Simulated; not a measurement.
# SiN2H8ClF at 2 levels of theory: results, times and hardware

SiN2H8ClF has 13 atoms, and is taken here as neutral and with spin multiplicity 1. A geometry optimisation at the PBE0-D4/def2-SVP level (118 basis functions) took 1.7 min, on 2 threads of an Intel Xeon Platinum 8488C (Sapphire Rapids).

Neighbour distances at the start include: Si–Cl 2.08 Å, Si–N 1.79 Å, Si–H 1.47 Å, F–H 0.91 Å. No bond of normal length joins SiNH4Cl, HF and NH3, which come within 1.95 Å. Geometry optimisation, computed with an electronic-structure code. Settings: def2-SVP (118 functions). BHLYP took 2.4 min on 2 threads of an Arm Neoverse V2. Result: energy −963.43572 hartree, dipole 2.06 D.

Neighbour distances at the start include: Si–Cl 2.12 Å, Si–N 1.71 Å, Si–H 1.48 to 1.49 Å, F–H 0.91 Å. No bond of normal length joins SiNH4Cl, NH3 and HF, which come within 2.18 Å. Geometry optimisation, run with an electronic-structure code. Settings: def2-SVP (118 functions). PBE0-D4 took 1.7 min on 2 threads of an Intel Xeon Platinum 8488C (Sapphire Rapids). Result: energy −963.03609 hartree, dipole 2.83 D.

The PBE0-D4 run was launched with `dft run input.yaml --threads 2 --pin off --max-ram 3072MiB --backend cpu --events-out ev --progress --plain --runs-dir out`.

Each time is the wall time of a single run on a shared host, where other jobs can slow it. The program was a development build of December 2026, and later builds may differ in speed. Unless noted, its times include a search for a lower state from other starts. The results hold for the settings shown, and need not be converged.
